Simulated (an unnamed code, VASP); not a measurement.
What PBE and HSE06 cost for CdCAs2

The system is a crystal of composition CdCAs2. A run at the HSE06 level (4 atoms, 6×6×2 k mesh) finished in 29 min in VASP, with 1 MPI rank on an AMD EPYC (Zen 5).

Cell: 4 atoms, space group P3m1, edges of 3.035, 3.035 and 9.248 Å, angles of 90°, 90° and 120°, 18.44 Å³ per atom. Single points with forces and stress, run with VASP 6.6.1. Settings: no spin polarisation.

Method  Basis                    k mesh  Gap (eV)  Pressure (GPa)  Largest force (eV/Å)  Wall time  Hardware                                                 Notes
PBE     PAW (As, C, Cd), 600 eV  6×6×2   none      3.2             0.408                 31 s       1 MPI rank, Intel Xeon Platinum 8481C (Sapphire Rapids)
r²SCAN  PAW (As, C, Cd), 660 eV  9×9×2   none      0.3             0.117                 2.0 min    1 MPI rank, Intel Xeon                                   also fields on a grid
HSE06   PAW (As, C, Cd), 520 eV  6×6×2   none      0.0             0.183                 29 min     1 MPI rank, AMD EPYC (Zen 5)

No ratio to PBE is drawn for r²SCAN or HSE06, since the runs differ in hardware and settings. The times of r²SCAN and HSE06 include a first step with PBE, which took 30 s and 13 s.

Starting cell: 4 atoms, space group P3m1, edges of 3.572, 3.572 and 6.792 Å, angles of 90°, 90° and 120°, 18.76 Å³ per atom. Relaxation of cell and atoms, computed with the unnamed code. Settings: plane waves to 500 eV with PAW; a 12×12×4 k mesh; no spin polarisation; r²SCAN+rVV10. Result: relaxed volume 19.00 Å³/atom, no gap.

Each step of the HSE06 run was launched with:
    mpirun -np 1 vasp_std > vasp.out

Each time is the wall time of a single run on a host shared with other jobs, which makes it rough. The unnamed code was a development build of December 2026. Results belong to these settings; their convergence is not shown here.
